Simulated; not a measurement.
# The cost of calculations on Si9

Si9 has 9 atoms, and is taken here with a charge of +1 and with spin multiplicity 2. A run at the PBE0-D4/def2-TZVP level (333 basis functions) took 71 s, on 4 threads of an Arm Neoverse V2, building on an earlier run. Every run below took under five minutes.

Neighbour distances: Si–Si 2.28 to 2.71 Å. Single points, run with an electronic-structure code. Settings: def2-TZVP (333 functions); unrestricted; no search from other starts; started from an earlier run. Each run used 4 threads of an Arm Neoverse V2.
- PBE-D4 (also forces): 15 s; energy −2603.92964 hartree
- r²SCAN-D4: 35 s; energy −2604.94949 hartree
- PBE0-D4: 71 s; energy −2604.11571 hartree

No ratio to PBE-D4 is drawn for r²SCAN-D4 or PBE0-D4, since the runs differ in settings.

The PBE0-D4 run was launched with `dft run in.yaml --threads 4 --pin off --events-out ev --progress --plain --max-ram 6963MiB`.

Times are wall-clock times, each measured once on a host shared with other jobs, which makes it rough. The times of the program are those of a development build of December 2026. The results hold for the settings shown, and need not be converged.
